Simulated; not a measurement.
# The cost of calculations on Si3H3OCl

Si3H3OCl has 8 atoms, and is taken here as neutral and with spin multiplicity 1. A run at the r²SCAN-D4/def2-SVP level (101 basis functions) needed 1.1 s, on 2 threads of an Intel Xeon 6975P-C (Granite Rapids). Every run below took under ten seconds.

Neighbour distances: Si–Cl 2.08 Å, Si–Si 2.29 Å, Si–O 1.61 to 1.65 Å, Si–H 1.47 to 1.48 Å. Single points, computed with an electronic-structure code. Each run used 2 threads of an Intel Xeon 6975P-C (Granite Rapids).

| Method | Basis | Energy (hartree) | HOMO–LUMO gap (eV) | Wall time | Notes |
| --- | --- | --- | --- | --- | --- |
| r²SCAN-D4 | def2-SVP (101 functions) | −1405.11334 | 1.98 | 1.1 s | no search from other starts |
| HF | STO-3G (44 functions) | −1387.02709 | – | 0.18 s |  |

No cost ratio is given, since the runs differ in settings.

The r²SCAN-D4/def2-SVP run was launched with `dft run input.yaml --threads 2 --pin off --max-ram 4350MiB --events-out events.jsonl --progress --plain --runs-dir runs`.

Each time is the wall time of a single run on a shared host, where other jobs can slow it. The program was a development build of December 2026, and later builds may differ in speed. Unless noted, its times include a search for a lower state from other starts. Results belong to these settings; their convergence is not shown here.
